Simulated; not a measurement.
# Timings for C2H4BrFSi: PBE, CCSD(T) and more

C2H4BrFSi (SMILES FC1C[SiH]1Br) has 9 atoms, and is taken here as neutral and with spin multiplicity 1. A run at the CCSD(T)/def2-TZVPP level (239 basis functions) took 50 s, on 4 threads of an Intel Xeon 6975P-C (Granite Rapids). Every run below took under a minute.

Neighbour distances include: Si–Br 2.20 Å, Si–C 1.84 to 1.85 Å, C–F 1.37 Å, C–C 1.54 Å. Single points, run with an electronic-structure code. Each run used 4 threads of an Intel Xeon 6975P-C (Granite Rapids).

| Method | Basis | Energy (hartree) | Correlation energy (hartree) | HOMO–LUMO gap (eV) | Dipole (D) | Wall time | Notes |
| --- | --- | --- | --- | --- | --- | --- | --- |
| PBE-D4 | def2-TZVPP (239 functions) | −3041.46301 | – | 4.71 | 1.04 | 1.6 s | also forces |
| r²SCAN-D4 | def2-TZVPP (239 functions) | −3042.06318 | – | 5.28 | 1.08 | 3.0 s | also forces |
| PBE0-D4 | def2-TZVPP (239 functions) | −3041.58799 | – | 6.87 | – | 2.1 s |  |
| ωB97M-V | def2-TZVPP (239 functions) | −3041.96406 | – | 10.96 | 1.13 | 7.5 s | also forces |
| ωB97X-V | def2-TZVPP (239 functions) | −3041.85253 | – | 11.34 | – | 4.5 s |  |
| B2PLYP | def2-TZVPP (239 functions) | −3041.55757 | – | – | – | 3.9 s | 17 frozen orbitals |
| MP2 | def2-QZVPP (450 functions) | −3040.33555 | −1.34459 | – | – | 17 s | 17 frozen orbitals |
| CCSD(T) | def2-TZVPP (239 functions) | −3039.96622 | −1.04144 | – | – | 50 s | 17 frozen orbitals |

At the same numerical settings on the same kind of machine, r²SCAN-D4/def2-TZVPP took about 1.8 times as long as PBE-D4/def2-TZVPP, and ωB97M-V/def2-TZVPP about 4.7 times. No ratio to PBE-D4/def2-TZVPP is drawn for the other higher levels, since the runs differ in settings.

The CCSD(T)/def2-TZVPP run was launched with `dft run in.yaml --threads 4 --pin off --events-out ev --progress --plain --max-ram 10444MiB`.

Times are wall-clock times, each measured once on a shared host, where other jobs can slow it. The times of the program are those of a development build of December 2026. Unless noted, its times include a search for a lower state from other starts. Results belong to these settings; their convergence is not shown here.
